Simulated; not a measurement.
Timings for LiMgSI: BLYP and PBE0

LiMgSI (SMILES [Li][S][Mg][I]) has 4 atoms, and is taken here as neutral and with spin multiplicity 1. A geometry optimisation at the PBE0-D4/def2-TZVP level (133 basis functions) finished in 18 s, on 1 thread of an Intel Xeon 6975P-C (Granite Rapids). Every run below took under five minutes.

Neighbour distances at the start: Mg–I 2.59 Å, Mg–S 2.25 Å, Li–S 2.13 Å. Geometry optimisation, computed with an electronic-structure code. Settings: def2-TZVP (133 functions); core potential. PBE0-D4 took 18 s on 1 thread of an Intel Xeon 6975P-C (Granite Rapids). Result: energy −903.42904 hartree, dipole 7.36 D.

Neighbour distances at the start: Mg–I 2.61 Å, Mg–S 2.27 Å, Li–S 2.11 Å. Geometry optimisation, run with an electronic-structure code. Settings: def2-SVP (71 functions); core potential. BLYP-D4 took 64 s on 1 thread of an Intel Xeon at 2.5 GHz (Skylake/Cascade Lake). Result: energy −903.40286 hartree, dipole 7.30 D.

A busy host probably lengthened the run of BLYP-D4.

The PBE0-D4/def2-TZVP run was launched with:
    dft run input.yaml --threads 1 --pin off --max-ram 2048MiB --backend cpu --events-out ev --progress --plain --runs-dir out

Times are wall-clock times, each measured once on a shared host, where other jobs can slow it. The program was a development build of December 2026, and later builds may differ in speed. Unless noted, its times include a search for a lower state from other starts. Results belong to these settings; their convergence is not shown here.
